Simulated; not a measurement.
# LiBHF: results and run times by method

LiBHF (SMILES [LiH-][B+]F) has 4 atoms, and is taken here as neutral and with spin multiplicity 1. A run at the r²SCAN-D4/def2-SVP level (42 basis functions) needed 1.0 s, on 1 thread of an Arm Neoverse V1. Every run below took under ten seconds.

Neighbour distances: B–F 1.25 Å, Li–B 2.16 Å, Li–H 1.45 Å. Single points, run with an electronic-structure code. Hardware for each run: 1 thread of an Arm Neoverse V1.

| Method | Basis | Energy (hartree) | Wall time | Notes |
| --- | --- | --- | --- | --- |
| r²SCAN-D4 | def2-SVP (42 functions) | −132.58030 | 1.0 s | no search from other starts |
| HF | STO-3G (16 functions) | −130.27975 | 0.08 s |  |

No ratio is drawn from the two times, since the runs differ in settings.

The r²SCAN-D4/def2-SVP run was launched with `dft run input.yaml --threads 1 --pin off --max-ram 2610MiB --events-out events.jsonl --progress --plain --runs-dir runs`.

Each time is the wall time of a single run on a host shared with other jobs, which makes it rough. The times of the program are those of a development build of December 2026. Unless noted, its times include a search for a lower state from other starts. Results belong to these settings; their convergence is not shown here.
